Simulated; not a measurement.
# What PBE and PBE0 cost for Sn2Bi

Sn2Bi has 3 atoms, and is taken here with a charge of −1 and with spin multiplicity 3, which need not be its ground state. A run at the PBE0-D4/def2-TZVPD level (168 basis functions) finished in 15 s, on 2 threads of an Arm Neoverse V2. Every run below took under a minute.

Neighbour distances: Sn–Bi 2.83 Å, Sn–Sn 3.00 Å. Single points, run with an electronic-structure code. Settings: def2-TZVPD (168 functions); unrestricted; no search from other starts; core potential. Each one ran with 2 threads of an Arm Neoverse V2.
- PBE-D4 (started from an earlier run): 14 s; energy −643.39448 hartree
- r²SCAN-D4 (started from an earlier run): 15 s; energy −643.62158 hartree
- PBE0-D4: 15 s; energy −643.37667 hartree

No ratio to PBE-D4 is drawn for r²SCAN-D4 or PBE0-D4, because of different settings or a start from an earlier run. The highest filled level lies above zero in at least one run, where the extra charge is then held only by the finite basis.

The PBE0-D4 run was launched with `dft run in.yaml --threads 2 --pin off --events-out ev --progress --plain --max-ram 4352MiB`.

Times are wall-clock times, each measured once on a shared host, where other jobs can slow it. The times of the program are those of a development build of December 2026. Results belong to these settings; their convergence is not shown here.
